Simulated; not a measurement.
How long does MP2 take for Al4H4Te4?

Al4H4Te4 has 12 atoms, and is taken here as neutral and with spin multiplicity 1. A run at the MP2/def2-SVP level (196 basis functions) needed 7.0 s, on 4 threads of an Arm Neoverse V2, building on an earlier run. Every run below took under a minute.

Neighbour distances: Al–Te 2.69 to 2.70 Å, Al–H 1.59 Å. Single points, computed with an electronic-structure code. Settings: no search from other starts. Hardware for each run: 4 threads of an Arm Neoverse V2.

Method     Basis                      Energy (hartree)  Correlation energy (hartree)  HOMO–LUMO gap (eV)  Wall time  Notes
PBE-D4     def2-TZVP (372 functions)  −2044.11742       –                             3.90                12 s       core potential; started from an earlier run
B97M-V     def2-TZVP (372 functions)  −2044.37919       –                             4.30                45 s       core potential; started from an earlier run
r²SCAN-D4  def2-TZVP (372 functions)  −2044.99044       –                             4.41                22 s       core potential; started from an earlier run
HF         STO-3G (148 functions)     −27147.46960      –                             11.91               3.4 s
HSE06-D4   def2-TZVP (372 functions)  −2044.26004       –                             4.80                26 s       core potential; started from an earlier run
PBE0-D4    def2-TZVP (372 functions)  −2044.29089       –                             5.53                41 s       core potential; started from an earlier run; also forces
MP2        def2-SVP (196 functions)   −2038.79123       −0.73674                      –                   7.0 s      36 frozen orbitals; core potential; started from an earlier run

No ratio to PBE-D4/def2-TZVP is drawn for the higher levels, because of different settings or a start from an earlier run.

The MP2/def2-SVP run was launched with:
    dft run in.yaml --threads 4 --pin off --events-out ev --progress --plain --max-ram 6963MiB

Each time is the wall time of a single run on a host shared with other jobs, which makes it rough. The program was a development build of December 2026, and later builds may differ in speed. The results hold for the settings shown, and need not be converged.
